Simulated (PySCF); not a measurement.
Timings for C2HZn: PBE, PBE0 and more

C2HZn has 4 atoms, and is taken here with a charge of +1 and with spin multiplicity 1. A run at the PBE0-D3(BJ)/aug-cc-pVTZ level (208 basis functions) took 8.0 s in PySCF, on 1 thread of an Arm Neoverse N1. Every run below took under a minute.

Neighbour distances: Zn–C 1.84 Å, C–C 1.22 Å, C–H 1.08 Å. Single points, run with PySCF 2.14.0 (with in-house routines). Settings: density fitting. Hardware for each run: 1 thread of an Arm Neoverse N1.

Method         Basis                         Energy (hartree)  HOMO–LUMO gap (eV)  Wall time
OPBE           ma-def2-TZVP (128 functions)  −1856.28692       1.41                8.0 s
PBE-D3(BJ)     ma-def2-TZVP (128 functions)  −1855.45727       1.15                8.5 s
r²SCAN-D3(BJ)  ma-def2-TZVP (128 functions)  −1855.75670       1.58                12 s
HF             ma-def2-TZVP (128 functions)  −1853.77958       8.53                1.3 s
B3LYP-D3(BJ)   ma-def2-TZVP (128 functions)  −1855.87911       2.53                3.7 s
BHandHLYP      ma-def2-TZVP (128 functions)  −1855.73798       4.81                3.2 s
PBE0-D3(BJ)    ma-def2-TZVP (128 functions)  −1855.47870       3.16                3.6 s
PBE0-D3(BJ)    aug-cc-pVTZ (208 functions)   −1855.52093       3.21                8.0 s

On like hardware and at like settings, PBE0-D3(BJ)/ma-def2-TZVP took about 0.43 times as long as PBE-D3(BJ)/ma-def2-TZVP. A ratio under one can come from fewer iterations or a quieter host. No ratio to PBE-D3(BJ)/ma-def2-TZVP is drawn for r²SCAN-D3(BJ)/ma-def2-TZVP or PBE0-D3(BJ)/aug-cc-pVTZ, since the runs differ in settings.

Each time is the wall time of a single run on a shared host, where other jobs can slow it. Results belong to these settings; their convergence is not shown here.
